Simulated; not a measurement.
# AgGe2: results and run times by method

AgGe2 has 3 atoms, and is taken here as neutral and with spin multiplicity 2. A run at the CCSD(T)/def2-SVP level (95 basis functions) took 8.5 s, on 4 threads of an Arm Neoverse V2, building on an earlier run. Every run below took under a minute.

Neighbour distances: Ag–Ge 2.56 Å, Ge–Ge 2.31 Å. Single points, computed with an electronic-structure code. Settings: unrestricted; no search from other starts; core potential; started from an earlier run. Hardware for each run: 4 threads of an Arm Neoverse V2.

| Method | Basis | Energy (hartree) | Correlation energy (hartree) | Dipole (D) | Wall time | Notes |
| --- | --- | --- | --- | --- | --- | --- |
| BLYP-D4 | def2-TZVP (136 functions) | −4301.10625 | – | – | 6.5 s |  |
| PBE-D4 | def2-TZVP (136 functions) | −4300.39852 | – | – | 6.0 s |  |
| B97M-V | def2-TZVP (136 functions) | −4300.19825 | – | – | 15 s |  |
| r²SCAN-D4 | def2-TZVP (136 functions) | −4301.02983 | – | 2.27 | 20 s | also forces |
| HF | def2-TZVP (136 functions) | −4296.83369 | – | – | 3.3 s |  |
| BHLYP-D4 | def2-TZVP (136 functions) | −4300.85919 | – | – | 11 s |  |
| PBE0-D4 | def2-TZVP (136 functions) | −4300.47021 | – | – | 6.5 s |  |
| r²SCAN0-D4 | def2-TZVP (136 functions) | −4300.94498 | – | – | 12 s |  |
| MP2 | def2-TZVP (136 functions) | −4297.77609 | −0.94239 | – | 3.8 s | 18 frozen orbitals |
| RPA@PBE | def2-TZVP (136 functions) | −4298.07743 | −1.32118 | – | 6.0 s | 18 frozen orbitals |
| CCSD(T) | def2-SVP (95 functions) | −4297.04442 | −0.77172 | – | 8.5 s | 18 frozen orbitals |

No ratio to PBE-D4/def2-TZVP is drawn for the higher levels, because of different settings or a start from an earlier run.

The CCSD(T)/def2-SVP run was launched with `dft run in.yaml --threads 4 --pin off --events-out ev --progress --plain --max-ram 3916MiB`.

Times are wall-clock times, each measured once on a host shared with other jobs, which makes it rough. The times of the program are those of a development build of December 2026. The results hold for the settings shown, and need not be converged.
